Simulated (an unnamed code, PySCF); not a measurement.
# C4H11P at 11 levels of theory: results, times and hardware

C4H11P has 16 atoms, and is taken here with a charge of +1 and with spin multiplicity 2. A run at the CCSD(T)/def2-TZVPP level (320 basis functions) finished in 26 s in the unnamed code, on one NVIDIA H100 GPU and 2 threads of an AMD EPYC 7R13 (Zen 3).

Neighbour distances: C–P 1.66 to 1.84 Å, C–H 1.08 to 1.09 Å. Single points, run with the unnamed code. Settings: unrestricted. Each one ran with one NVIDIA H100 GPU and 2 threads of an AMD EPYC 7R13 (Zen 3).

| Method | Basis | Energy (hartree) | Correlation energy (hartree) | Wall time | Notes |
| --- | --- | --- | --- | --- | --- |
| PBE-D4 | def2-TZVPP (320 functions) | −499.80965 | – | 3.9 s |  |
| r²SCAN-D4 | def2-TZVPP (320 functions) | −500.07451 | – | 4.8 s |  |
| B3LYP-D4 | def2-TZVPP (320 functions) | −500.23980 | – | 3.1 s |  |
| PBE0-D4 | def2-TZVPP (320 functions) | −499.87568 | – | 3.1 s |  |
| ωB97M-V | def2-TZVPP (320 functions) | −500.06420 | – | 4.9 s |  |
| B2PLYP | def2-TZVPP (320 functions) | −499.90777 | – | 3.6 s | 9 frozen orbitals |
| MP2 | def2-QZVPP (628 functions) | −499.34540 | −0.87549 | 6.0 s | 9 frozen orbitals |
| CCSD(T) | def2-TZVPP (320 functions) | −499.37444 | −0.92256 | 26 s | 9 frozen orbitals |

No ratio to PBE-D4/def2-TZVPP is drawn for the higher levels, because of different settings or searches for a lower state.

Another geometry was used too. Neighbour distances: C–P 1.70 to 1.89 Å, C–H 1.09 Å. Single points, computed with PySCF 2.14.0. Settings: 6-31G* (96 functions); unrestricted. Hardware for each run: 1 thread of an Arm Neoverse V1.

| Method | Energy (hartree) | Notes |
| --- | --- | --- |
| PBE | −499.67401 |  |
| r²SCAN | −499.94279 |  |
| B3LYP | −500.09341 |  |
| B2PLYP | −499.71432 | 9 frozen orbitals |

The CCSD(T)/def2-TZVPP run was launched with `dft run in.yaml --threads 2 --pin off --events-out ev --progress --plain --max-ram 22528MiB --backend cuda --devices 0, --max-vram 18GiB`.

Times are wall-clock times, each measured once on a host shared with other jobs, which makes it rough. Other jobs may have used the GPU too. The times of the unnamed code are those of a development build of December 2026. Unless noted, its times include a search for a lower state from other starts. Results belong to these settings; their convergence is not shown here.
